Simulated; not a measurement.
What PBEsol and r²SCAN cost for KSi2Sb3

The system is a crystal of composition KSi2Sb3. A relaxation of cell and atoms at the r²SCAN+rVV10 level (6 atoms, 8×8×8 k mesh) took 3.5 min, on 2 threads of an Arm Neoverse V2.

Starting cell: 6 atoms, space group Immm, edges of 7.705 Å, angles of 151.5°, 132.7° and 56.1°, 26.57 Å³ per atom. Relaxation of cell and atoms, run with an electronic-structure code. Settings: plane waves to 500 eV with PAW; an 8×8×8 k mesh; no spin polarisation. r²SCAN+rVV10 took 3.5 min on 2 threads of an Arm Neoverse V2. Result: relaxed volume 27.16 Å³/atom, no gap.

Starting cell: 6 atoms, space group P1, edges of 7.569, 7.677 and 7.709 Å, angles of 151.5°, 132.7° and 55.3°, 26.13 Å³ per atom. Relaxation of cell and atoms, computed with an electronic-structure code. Settings: plane waves to 420 eV with PAW; a 6×6×6 k mesh; no spin polarisation. PBEsol took 8.6 min on 2 threads of an Arm Neoverse V2. Result: relaxed volume 26.91 Å³/atom, no gap.

The r²SCAN+rVV10 run was launched with:
    dft run input.yaml --threads 2 --pin off --max-ram 2211MiB --backend cpu --events-out ev --progress --plain --runs-dir out

Times are wall-clock times, each measured once on a host shared with other jobs, which makes it rough. The program was a development build of December 2026, and later builds may differ in speed. Results belong to these settings; their convergence is not shown here.
